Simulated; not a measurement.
# InSiH3OF2: results and run times by method

InSiH3OF2 (SMILES [OH][In]([F])[SiH2]F) has 8 atoms, and is taken here as neutral and with spin multiplicity 1. A run at the r²SCAN-D4/def2-SVP level (101 basis functions) needed 1.8 s, on 2 threads of an Arm Neoverse V2. Every run below took under ten seconds.

Neighbour distances include: In–Si 2.58 Å, In–F 2.02 Å, In–O 1.97 Å, Si–F 1.61 Å. Single points, computed with an electronic-structure code. Each one ran with 2 threads of an Arm Neoverse V2.

| Method | Basis | Energy (hartree) | HOMO–LUMO gap (eV) | Wall time | Notes |
| --- | --- | --- | --- | --- | --- |
| r²SCAN-D4 | def2-SVP (101 functions) | −756.04186 | 4.55 | 1.8 s | no search from other starts; core potential |
| HF | STO-3G (54 functions) | −6240.17624 | – | 0.49 s |  |

No cost ratio is given, since the runs differ in settings.

The r²SCAN-D4/def2-SVP run was launched with `dft run input.yaml --threads 2 --pin off --max-ram 5220MiB --events-out events.jsonl --progress --plain --runs-dir runs`.

Each time is the wall time of a single run on a host shared with other jobs, which makes it rough. The program was a development build of December 2026, and later builds may differ in speed. Unless noted, its times include a search for a lower state from other starts. The results hold for the settings shown, and need not be converged.
